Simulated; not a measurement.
# How long does r²SCAN take for Gd2N?

The system is a crystal of composition Gd2N. A run at the r²SCAN level (3 atoms, 12×12×6 k mesh) took 80 s, on 1 thread of an AMD EPYC 7R43 (Zen 3).

Starting cell: 3 atoms, space group P-3m1, edges of 3.550, 3.550 and 5.680 Å, angles of 90°, 90° and 120°, 20.66 Å³ per atom. Relaxation of cell and atoms, computed with an electronic-structure code. Further output: populations. Settings: plane waves to 420 eV with PAW; a 6×6×4 k mesh; spin-polarised. PBE took 25 s on 1 thread of an AMD EPYC 7R43 (Zen 3). Result: relaxed volume 22.01 Å³/atom, no gap, net moment 15.29 μB.

Another cell: 3 atoms, space group P-3m1, edges of 3.555, 3.555 and 6.029 Å, angles of 90°, 90° and 120°, 21.99 Å³ per atom. Single point with forces, stress and populations, run with an electronic-structure code. Settings: plane waves to 500 eV with PAW; a 12×12×6 k mesh; spin-polarised. r²SCAN took 80 s on 1 thread of an AMD EPYC 7R43 (Zen 3). Result: no gap, pressure −0.1 GPa, largest force 0.103 eV/Å, net moment 15.73 μB.

The r²SCAN run was launched with `dft run input.yaml --threads 1 --pin off --max-ram 2560MiB --backend cpu --events-out ev --progress --plain --runs-dir out`.

Times are wall-clock times, each measured once on a host shared with other jobs, which makes it rough. The program was a development build of December 2026, and later builds may differ in speed. With spin, its times can include a search for a lower state. Some runs may not have reached the lowest state. The results hold for the settings shown, and need not be converged.
